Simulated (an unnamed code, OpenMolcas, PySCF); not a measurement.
Timings for SiNH5O: PBE, CCSD(T) and more

SiNH5O has 8 atoms, and is taken here as neutral and with spin multiplicity 1. A run at the CCSD(T)/def2-TZVPP level (174 basis functions) finished in 31 s in the unnamed code, on 2 threads of an Arm Neoverse V2.

Neighbour distances include: Si–O 1.65 Å, Si–N 1.71 Å, Si–H 1.48 to 1.49 Å, O–H 0.96 Å. Single points, run with the unnamed code. Hardware for each run: 2 threads of an Arm Neoverse V2.

Method     Basis                       Energy (hartree)  Correlation energy (hartree)  HOMO–LUMO gap (eV)  Wall time  Notes
LDA        def2-TZVPP (174 functions)  −420.44055        –                             –                   0.86 s
PBE-D4     def2-TZVPP (174 functions)  −422.32074        –                             –                   1.5 s
B97M-V     def2-TZVPP (174 functions)  −422.51433        –                             –                   6.0 s
r²SCAN-D4  def2-TZVPP (174 functions)  −422.52815        –                             –                   3.0 s
B3LYP-D4   def2-TZVPP (174 functions)  −422.65758        –                             –                   2.7 s
PBE0-D4    def2-TZVPP (174 functions)  −422.35589        –                             8.28                2.2 s
ωB97M-V    def2-TZVPP (174 functions)  −422.55122        –                             –                   7.0 s
B2PLYP     def2-TZVPP (174 functions)  −422.41121        –                             –                   3.6 s      7 frozen orbitals
MP2        def2-QZVPP (334 functions)  −421.95953        −0.63166                      –                   16 s       7 frozen orbitals
RPA@PBE    def2-TZVPP (174 functions)  −422.23045        −0.95701                      –                   3.7 s      7 frozen orbitals
CCSD(T)    def2-TZVPP (174 functions)  −421.94394        −0.63250                      –                   31 s       7 frozen orbitals

With matching settings and hardware, B2PLYP/def2-TZVPP took about 2.4 times as long as PBE-D4/def2-TZVPP, RPA@PBE/def2-TZVPP about 2.5 times and CCSD(T)/def2-TZVPP about 20 times. No ratio to PBE-D4/def2-TZVPP is drawn for MP2/def2-QZVPP, since the runs differ in settings.

Another geometry was used too. Neighbour distances include: Si–O 1.64 Å, Si–N 1.72 Å, Si–H 1.46 Å, O–H 0.95 Å. Single points, run with OpenMolcas 26.06. Each run used 1 thread of an Arm Neoverse V1.

Method  Basis                    Energy (hartree)  Correlation energy (hartree)  HOMO–LUMO gap (eV)  Dipole (D)  Notes
PBE     6-31G* (56 functions)    −422.19179        –                             6.50                0.87        also forces
B3LYP   6-31G* (56 functions)    −422.52495        –                             8.32                0.87        also forces
MP2     cc-pVTZ (164 functions)  −421.88877        −0.58636                      –                   –           7 frozen orbitals; RICD fitting

At the same numerical settings on the same kind of machine, B3LYP/6-31G* took about as long as PBE/6-31G*. No ratio to PBE/6-31G* is drawn for MP2/cc-pVTZ, since the runs differ in settings.

Another geometry was used too. Neighbour distances include: Si–O 1.67 Å, Si–N 1.72 Å, Si–H 1.49 to 1.50 Å, O–H 0.96 Å. NMR calculation, computed with PySCF 2.14.0 (with in-house routines). Settings: pcSseg-2 (185 functions); density fitting. PBE0 result: mean H shielding 28.58 ppm, HOMO–LUMO gap 7.98 eV.

The CCSD(T)/def2-TZVPP run was launched with:
    dft run in.yaml --threads 2 --pin off --events-out ev --progress --plain --max-ram 4352MiB

Each time is the wall time of a single run on a shared host, where other jobs can slow it. The times of the unnamed code are those of a development build of December 2026. Unless noted, its times include a search for a lower state from other starts. The results hold for the settings shown, and need not be converged.
